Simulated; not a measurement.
# The cost of calculations on Ga31N32

The system is a supercell of composition Ga31N32 with a charge of −1 per cell. A run at the HSE06 level (63 atoms, 1×1×1 shifted k mesh) needed 48 s, on one NVIDIA GB300 GPU and 8 threads of an Arm Neoverse V2. Every run below took under a minute.

Cell: 63 atoms, edges of 8.996 Å, angles of 90°, 11.56 Å³ per atom. Single point with forces, populations and analysis of states, run with an electronic-structure code. Settings: plane waves to 420 eV with PAW; a 1×1×1 shifted k mesh; spin-polarised; symmetry off. HSE06 took 48 s on one NVIDIA GB300 GPU and 8 threads of an Arm Neoverse V2. Result: gap 1.06 eV, largest force 0.256 eV/Å, net moment 2.00 μB.

At one k point in this cell, the results of HSE06 may be off.

Starting cell: 63 atoms, edges of 8.996 Å, angles of 90°, 11.56 Å³ per atom. Its atoms' positions may differ from those above. Relaxation of the atoms, computed with an electronic-structure code. Further output: populations. Settings: plane waves to 420 eV with PAW; a 1×1×1 shifted k mesh; spin-polarised; symmetry off. PBEsol took 8.1 s on one NVIDIA GB300 GPU and 8 threads of an Arm Neoverse V2. Result: gap 0.10 eV, net moment 2.00 μB.

The HSE06 run was launched with `dft run in.yaml --threads 8 --pin off --max-ram 118750MiB --runs-dir r --events-out ev --progress --plain --backend cuda --devices 0,`.

Times are wall-clock times, each measured once on a shared host, where other jobs can slow it. Other jobs may have used the GPU too. The program was a development build of December 2026, and later builds may differ in speed. With spin, its times can include a search for a lower state. Gaps lie between the cell's highest filled and lowest empty level on the k mesh. The 1×1×1 mesh is coarse, and a denser one would cost more. The results hold for the settings shown, and need not be converged.
